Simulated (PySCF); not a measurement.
# What KT2 and PBE0 cost for C6H7F3

C6H7F3 (SMILES C=C(C)CC(F)=C(F)F) has 16 atoms, and is taken here as neutral and with spin multiplicity 1. An NMR calculation at the PBE0/pcSseg-1 level (188 basis functions) took 30 s in PySCF, on 1 thread of an Intel Xeon 6975P-C (Granite Rapids). Every run below took under a minute.

Neighbour distances: C–F 1.33 to 1.35 Å, C–C 1.32 to 1.52 Å, C–H 1.08 to 1.09 Å. NMR calculations with field gradients, run with PySCF 2.14.0 (with in-house routines). Settings: pcSseg-1 (188 functions); density fitting. Hardware for each run: 1 thread of an Intel Xeon 6975P-C (Granite Rapids).
- KT2 (also a triplet excitation and fields on a grid): 36 s; mean C shielding 82.5 ppm, mean H shielding 28.47 ppm, HOMO–LUMO gap 4.83 eV
- KT3 (also a triplet excitation): 32 s; mean C shielding 83.4 ppm, mean H shielding 28.63 ppm, HOMO–LUMO gap 4.86 eV
- PBE0 (also fields on a grid): 30 s; mean C shielding 78.9 ppm, mean H shielding 28.50 ppm, HOMO–LUMO gap 7.07 eV

No ratio to KT2 is drawn for PBE0, since the runs differ in settings.

Times are wall-clock times, each measured once on a host shared with other jobs, which makes it rough. Results belong to these settings; their convergence is not shown here.
